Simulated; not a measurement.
# C3H4N at 6 levels of theory: results, times and hardware

C3H4N has 8 atoms, and is taken here with a charge of +1 and with spin multiplicity 1. A run at the CCSD(T)/def2-TZVPP level (180 basis functions) took 30 s, on 2 threads of an Arm Neoverse V2. Every run below took under a minute.

Neighbour distances: C–N 1.45 Å, C–C 1.31 to 1.44 Å, N–H 1.03 Å, C–H 1.08 Å. Single points, computed with an electronic-structure code. Settings: def2-TZVPP (180 functions). Hardware for each run: 2 threads of an Arm Neoverse V2.
- PBE-D4: 1.4 s; energy −170.88114 hartree
- r²SCAN-D4: 2.8 s; energy −170.99289 hartree
- B3LYP-D4: 2.1 s; energy −171.10393 hartree
- PBE0-D4: 1.9 s; energy −170.89415 hartree, HOMO–LUMO gap 5.74 eV
- ωB97M-V: 6.0 s; energy −171.03191 hartree
- CCSD(T) (4 frozen orbitals): 30 s; energy −170.73143 hartree, correlation energy −0.68824 hartree

At the same numerical settings on the same kind of machine, r²SCAN-D4 took about 2.1 times as long as PBE-D4, ωB97M-V about 4.5 times and CCSD(T) about 22 times.

The CCSD(T) run was launched with `dft run in.yaml --threads 2 --pin off --events-out ev --progress --plain --max-ram 4352MiB`.

Each time is the wall time of a single run on a shared host, where other jobs can slow it. The times of the program are those of a development build of December 2026. Unless noted, its times include a search for a lower state from other starts. Results belong to these settings; their convergence is not shown here.
